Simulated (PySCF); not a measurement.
# The cost of calculations on C5H7FO3

C5H7FO3 (SMILES CC1OC(=O)OC1(C)F) has 16 atoms, and is taken here as neutral and with spin multiplicity 1. An NMR calculation at the B3LYP/pcSseg-1 level (188 basis functions) took 34 s in PySCF, on 1 thread of an Intel Xeon. Every run below took under a minute.

Neighbour distances: C–F 1.37 Å, C–O 1.18 to 1.42 Å, C–C 1.50 to 1.54 Å, C–H 1.10 Å. NMR calculations, computed with PySCF 2.14.0 (with in-house routines). Settings: pcSseg-1 (188 functions); density fitting. Each one ran with 1 thread of an Intel Xeon.
- B3LYP: 34 s; mean C shielding 101.2 ppm, mean H shielding 29.54 ppm, HOMO–LUMO gap 8.82 eV
- PBE0 (continuum solvent, chloroform; also field gradients): 41 s; mean C shielding 106.8 ppm, mean H shielding 29.26 ppm, HOMO–LUMO gap 9.69 eV

No cost ratio is given, since the runs differ in settings.

Times are wall-clock times, each measured once on a host shared with other jobs, which makes it rough. The results hold for the settings shown, and need not be converged.
